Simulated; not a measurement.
# Ga48SiN47: results and run times by method

The system is a supercell of composition Ga48SiN47 with a charge of −1 per cell. A run at the HSE06 level (96 atoms, 1×1×1 shifted k mesh) needed 32 s, on one NVIDIA H100 GPU and 4 threads of an AMD EPYC 7R13 (Zen 3), building on an earlier run.

Cell: 96 atoms, edges of 11.150, 11.150 and 10.487 Å, angles of 90°, 90° and 120°, 11.76 Å³ per atom. Single points with forces, run with an electronic-structure code. Settings: no spin polarisation. Each one ran with one NVIDIA H100 GPU and 4 threads of an AMD EPYC 7R13 (Zen 3).
- PBE (plane waves to 420 eV with PAW (an earlier set); 2×2×2 shifted mesh; started from an earlier run; also populations and analysis of states): 11 s; gap 1.67 eV, largest force 0.046 eV/Å
- r²SCAN (plane waves to 500 eV with PAW (an earlier set); 1×1×1 shifted mesh): 3.6 s; gap 2.54 eV, largest force 0.084 eV/Å
- HSE06 (plane waves to 420 eV with PAW (an earlier set); 1×1×1 shifted mesh; started from an earlier run; also populations and analysis of states): 32 s; gap 3.21 eV, largest force 0.118 eV/Å

No ratio to PBE is drawn for r²SCAN or HSE06, since the runs differ in settings.

Times are wall-clock times, each measured once on a host shared with other jobs, which makes it rough. Other jobs may have used the GPU too. The times of the program are those of a development build of December 2026. Gaps lie between the cell's highest filled and lowest empty level on the k mesh. The results hold for the settings shown, and need not be converged.
